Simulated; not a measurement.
# The cost of calculations on CH5GaS

CH5GaS has 8 atoms, and is taken here as neutral and with spin multiplicity 1. A run at the CCSD(T)/def2-TZVPP level (191 basis functions) needed 63 s, on 2 threads of an Arm Neoverse V2. Every run below took under five minutes.

Neighbour distances include: Ga–S 2.62 Å, Ga–C 1.97 Å, C–S 1.84 Å, Ga–H 1.56 to 1.57 Å. Single points, computed with an electronic-structure code. Hardware for each run: 2 threads of an Arm Neoverse V2.

| Method | Basis | Energy (hartree) | Correlation energy (hartree) | HOMO–LUMO gap (eV) | Dipole (D) | Wall time | Notes |
| --- | --- | --- | --- | --- | --- | --- | --- |
| LDA | def2-TZVPP (191 functions) | −2359.36641 | – | 4.28 | – | 1.2 s |  |
| revPBE-D4 | def2-TZVPP (191 functions) | −2363.95907 | – | 4.43 | – | 2.2 s |  |
| B97M-V | def2-TZVPP (191 functions) | −2363.70038 | – | 4.77 | – | 11 s |  |
| r²SCAN-D4 | def2-TZVPP (191 functions) | −2364.10398 | – | 4.88 | 1.48 | 6.0 s | also forces |
| HSE06-D4 | def2-TZVPP (191 functions) | −2363.71576 | – | 5.48 | – | 3.5 s |  |
| PBE0-D4 | def2-TZVPP (191 functions) | −2363.72695 | – | 6.24 | – | 3.3 s |  |
| ωB97X-V | def2-TZVPP (191 functions) | −2363.91678 | – | 10.38 | – | 8.0 s |  |
| PBE-QIDH | def2-TZVPP (191 functions) | −2363.29417 | – | – | – | 5.5 s | 15 frozen orbitals |
| MP2 | def2-QZVPP (366 functions) | −2362.48451 | −0.87134 | – | – | 20 s | 15 frozen orbitals |
| RPA@PBE | def2-TZVPP (191 functions) | −2362.50128 | −0.99723 | – | – | 4.4 s | 15 frozen orbitals |
| CCSD(T) | def2-TZVPP (191 functions) | −2362.21537 | −0.65591 | – | – | 63 s | 15 frozen orbitals |

On like hardware and at like settings, PBE-QIDH/def2-TZVPP took about 4.4 times as long as LDA/def2-TZVPP, RPA@PBE/def2-TZVPP about 3.5 times and CCSD(T)/def2-TZVPP about 50 times. No ratio to LDA/def2-TZVPP is drawn for r²SCAN-D4/def2-TZVPP or MP2/def2-QZVPP, since the runs differ in settings.

The CCSD(T)/def2-TZVPP run was launched with `dft run in.yaml --threads 2 --pin off --events-out ev --progress --plain --max-ram 4352MiB`.

Each time is the wall time of a single run on a host shared with other jobs, which makes it rough. The program was a development build of December 2026, and later builds may differ in speed. Unless noted, its times include a search for a lower state from other starts. The results hold for the settings shown, and need not be converged.
